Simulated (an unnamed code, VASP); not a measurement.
# Ta2CS2: results and run times by method

The system is a crystal of composition Ta2CS2.

Starting cell: 5 atoms, space group R-3m, edges of 9.066 Å, angles of 20.9°, 16.60 Å³ per atom. Relaxations of cell and atoms, run with the unnamed code. Settings: a 12×12×12 k mesh; no spin polarisation.

| Method | Basis | Relaxed volume (Å³/atom) | Gap (eV) | Wall time | Hardware | Notes |
| --- | --- | --- | --- | --- | --- | --- |
| PBE-D3(BJ) | PAW, 420 eV | 15.40 | none | 3.1 min | 2 threads, Intel Xeon at 2.5 GHz (Skylake/Cascade Lake) |  |
| PBEsol | PAW, 520 eV | 15.83 | none | 80 s | 4 threads, Intel Xeon at 2.7 GHz | also fields on a grid |

No ratio is drawn from the two times, since the runs differ in hardware and settings.

Another cell: 5 atoms, space group R-3m, edges of 3.280, 3.280 and 8.712 Å, angles of 100.9°, 100.9° and 60°, 15.84 Å³ per atom. Single point with forces and stress, run with VASP 6.6.1. Settings: plane waves to 520 eV with PAW (C, S, Ta_pv); a 6×6×2 shifted k mesh; no spin polarisation; r²SCAN+U (U = 2.84 eV on Ta) with 1 MPI rank on an Intel Xeon Platinum 8175M (Skylake). Result: no gap, pressure 20.2 GPa, largest force 4.519 eV/Å.

The forces show that the atoms are well away from equilibrium.

Each step of the r²SCAN+U run was launched with `mpirun -np 1 vasp_std > vasp.out`.

Times are wall-clock times, each measured once on a host shared with other jobs, which makes it rough. The unnamed code was a development build of December 2026, and later builds may differ in speed. The results hold for the settings shown, and need not be converged.
